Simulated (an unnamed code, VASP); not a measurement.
W18Si35 at 2 levels of theory: results, times and hardware

The system is a supercell of composition W18Si35. A relaxation of the atoms at the r²SCAN level (53 atoms, 4×4×4 k mesh) finished in 4.8 min in the unnamed code, on 8 threads of an Intel Xeon 6975P-C (Granite Rapids).

Starting cell: 53 atoms, edges of 9.635, 9.635 and 7.804 Å, angles of 90°, 13.67 Å³ per atom. Relaxation of the atoms, computed with the unnamed code. Settings: plane waves to 500 eV with PAW; a 4×4×4 k mesh; no spin polarisation. r²SCAN took 4.8 min on 8 threads of an Intel Xeon 6975P-C (Granite Rapids). Result: no gap.

Another structure of this composition, at the start: 53 atoms, edges of 9.641, 9.641 and 7.830 Å, angles of 90°, 13.73 Å³ per atom. Relaxation of the atoms, run with VASP 6.6.1. Settings: plane waves to 520 eV with PAW (Si, W_sv); a 3×3×3 k mesh; no spin polarisation; PBE, with 8 MPI ranks on an Intel Xeon 6975P-C (Granite Rapids). Result: no gap.

The r²SCAN run was launched with:
    dft run input.yaml --threads 8 --pin off --max-ram 26624MiB --backend cpu --events-out ev --progress --plain --runs-dir out

Each time is the wall time of a single run on a shared host, where other jobs can slow it. The unnamed code was a development build of December 2026, and later builds may differ in speed. The results hold for the settings shown, and need not be converged.
